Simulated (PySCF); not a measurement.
C4H10BO2 at 2 levels of theory: results, times and hardware

C4H10BO2 has 17 atoms, and is taken here with a charge of −1 and with spin multiplicity 1. A TDDFT calculation at the B3LYP/def2-SVPD level (226 basis functions) needed 63 s in PySCF, on 1 thread of an Arm Neoverse N1. Every run below took under five minutes.

Neighbour distances include: C–O 1.35 to 1.40 Å, B–O 1.51 to 1.55 Å, C–C 1.61 to 1.63 Å, B–C 1.71 Å. No bond of normal length joins C4H9BO2 and H, which come within 1.34 Å. TDDFT calculation with polarisability, run with PySCF 2.14.0 (with in-house routines). Settings: def2-SVPD (226 functions); density fitting. B3LYP (5 singlets and 2 triplets) took 63 s on 1 thread of an Arm Neoverse N1. Result: lowest singlet excitation 4.41 eV, HOMO–LUMO gap 5.11 eV.

The geometry is the same as above. NMR calculation with field gradients, computed with PySCF 2.14.0 (with in-house routines). Settings: pcSseg-1 (169 functions); density fitting. PBE0 took 39 s on 1 thread of an Arm Neoverse N1. Result: mean C shielding 110.5 ppm, mean H shielding 27.28 ppm, HOMO–LUMO gap 6.24 eV.

Each time is the wall time of a single run on a shared host, where other jobs can slow it. Results belong to these settings; their convergence is not shown here.
